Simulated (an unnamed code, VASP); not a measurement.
# Timings for MnOCl: PBE and HSE06

The system is a crystal of composition MnOCl. A run at the HSE06 level (6 atoms, 3×1×3 k mesh) took 26 min in VASP, with 1 MPI rank on an Intel Xeon Platinum 8375C (Ice Lake).

Starting cell: 12 atoms, space group Pmmn, edges of 5.113, 8.066 and 5.113 Å, angles of 90°, 82.3° and 90°, 17.41 Å³ per atom. Relaxation of the atoms, computed with the unnamed code. Further output: DOS, Bader charges, populations and fields on a grid. Settings: plane waves to 420 eV with PAW; a 4×3×4 k mesh; spin-polarised; started from an earlier run; PBE+U (U = 1.52 eV on Mn). Result: no gap, net moment 16.00 μB.

Another cell: 6 atoms, space group Pmmn, edges of 3.802, 7.962 and 3.321 Å, angles of 90°, 16.75 Å³ per atom. Single point with forces, stress and populations, computed with VASP 6.6.1. Settings: plane waves to 520 eV with PAW (Cl, Mn_pv, O); a 3×1×3 k mesh; spin-polarised. HSE06 took 26 min with 1 MPI rank on an Intel Xeon Platinum 8375C (Ice Lake). Result: gap 0.24 eV, pressure −2.1 GPa, largest force 0.705 eV/Å, net moment 8.00 μB.

The forces show that the atoms are well away from equilibrium. The time of HSE06 includes a first step with PBE, which took 36 s.

Each step of the HSE06 run was launched with `mpirun -np 1 vasp_std > vasp.out`.

Times are wall-clock times, each measured once on a host shared with other jobs, which makes it rough. The unnamed code was a development build of December 2026. Gaps are read on the k mesh, which can miss the band edges. The 3×1×3 mesh is coarse, and a denser one would cost more. Results belong to these settings; their convergence is not shown here.
